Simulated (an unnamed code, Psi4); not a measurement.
# What PBE0 cost for CH4ClSi

CH4ClSi (SMILES C[SiH]Cl) has 7 atoms, and is taken here as neutral and with spin multiplicity 4, which need not be its ground state. A run at the PBE0/def2-TZVPD level (162 basis functions) needed 20 s in the unnamed code, on 1 thread of an AMD EPYC 7R43 (Zen 3).

Neighbour distances: Si–Cl 2.09 Å, Si–C 1.88 Å, Si–H 1.50 Å, C–H 1.10 Å. Single point, run with the unnamed code. Settings: def2-TZVPD (162 functions); unrestricted. PBE0 took 20 s on 1 thread of an AMD EPYC 7R43 (Zen 3). Result: energy −789.67595 hartree.

Another geometry was used too. Neighbour distances: Si–Cl 2.06 Å, Si–C 1.87 Å, Si–H 1.49 Å, C–H 1.09 Å. Single point with forces, run with Psi4 1.11. Settings: 6-311+G** (106 functions); unrestricted; r²SCAN. Result: energy −789.90245 hartree, dipole 2.51 D.

The PBE0/def2-TZVPD run was launched with `dft run input.yaml --threads 1 --pin off --max-ram 2610MiB --events-out events.jsonl --progress --plain --runs-dir runs`.

Times are wall-clock times, each measured once on a shared host, where other jobs can slow it. The unnamed code was a development build of December 2026, and later builds may differ in speed. Unless noted, its times include a search for a lower state from other starts. The results hold for the settings shown, and need not be converged.
